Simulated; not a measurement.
# How long does CCSD(T) take for CH3NS?

CH3NS has 6 atoms, and is taken here as neutral and with spin multiplicity 1. A run at the CCSD(T)/def2-TZVPP level (146 basis functions) took 15 s, on 2 threads of an Intel Xeon Platinum 8488C (Sapphire Rapids).

Neighbour distances: C–S 1.69 Å, C–N 1.31 Å, S–H 1.37 Å, N–H 1.01 to 1.02 Å. Single points, computed with an electronic-structure code. Settings: def2-TZVPP (146 functions). Each one ran with 2 threads of an Intel Xeon Platinum 8488C (Sapphire Rapids).

| Method | Energy (hartree) | Correlation energy (hartree) | HOMO–LUMO gap (eV) | Wall time | Notes |
| --- | --- | --- | --- | --- | --- |
| PBE-D4 | −492.56438 | – | – | 1.2 s |  |
| r²SCAN-D4 | −492.76372 | – | – | 2.5 s |  |
| B3LYP-D4 | −492.87215 | – | – | 1.8 s |  |
| PBE0-D4 | −492.59704 | – | 6.04 | 1.8 s |  |
| ωB97M-V | −492.78471 | – | – | 4.3 s |  |
| CCSD(T) | −492.17614 | −0.59059 | – | 15 s | 7 frozen orbitals |

At the same numerical settings on the same kind of machine, r²SCAN-D4 took about 2.0 times as long as PBE-D4, ωB97M-V about 3.4 times and CCSD(T) about 12 times.

The CCSD(T) run was launched with `dft run in.yaml --threads 2 --pin off --events-out ev --progress --plain --max-ram 4352MiB`.

Times are wall-clock times, each measured once on a host shared with other jobs, which makes it rough. The program was a development build of December 2026, and later builds may differ in speed. Unless noted, its times include a search for a lower state from other starts. Results belong to these settings; their convergence is not shown here.
